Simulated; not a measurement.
# CHAlBCl at 2 levels of theory: results, times and hardware

CHAlBCl (SMILES C#[B-][Al+][Cl]) has 5 atoms, and is taken here as neutral and with spin multiplicity 1. A run at the r²SCAN-D4/def2-SVP level (69 basis functions) finished in 1.2 s, on 1 thread of an Intel Xeon Platinum 8488C (Sapphire Rapids).

Neighbour distances: Al–Cl 2.03 Å, Al–B 1.91 Å, B–C 1.33 Å, C–H 1.06 Å. Single points, computed with an electronic-structure code. Hardware for each run: 1 thread of an Intel Xeon Platinum 8488C (Sapphire Rapids).
- r²SCAN-D4 (def2-SVP, 69 functions; no search from other starts): 1.2 s; energy −765.75489 hartree
- HF (STO-3G, 29 functions): 0.12 s; energy −755.83617 hartree

No ratio is drawn from the two times, since the runs differ in settings.

The r²SCAN-D4/def2-SVP run was launched with `dft run input.yaml --threads 1 --pin off --max-ram 2610MiB --events-out events.jsonl --progress --plain --runs-dir runs`.

Each time is the wall time of a single run on a shared host, where other jobs can slow it. The times of the program are those of a development build of December 2026. Unless noted, its times include a search for a lower state from other starts. Results belong to these settings; their convergence is not shown here.
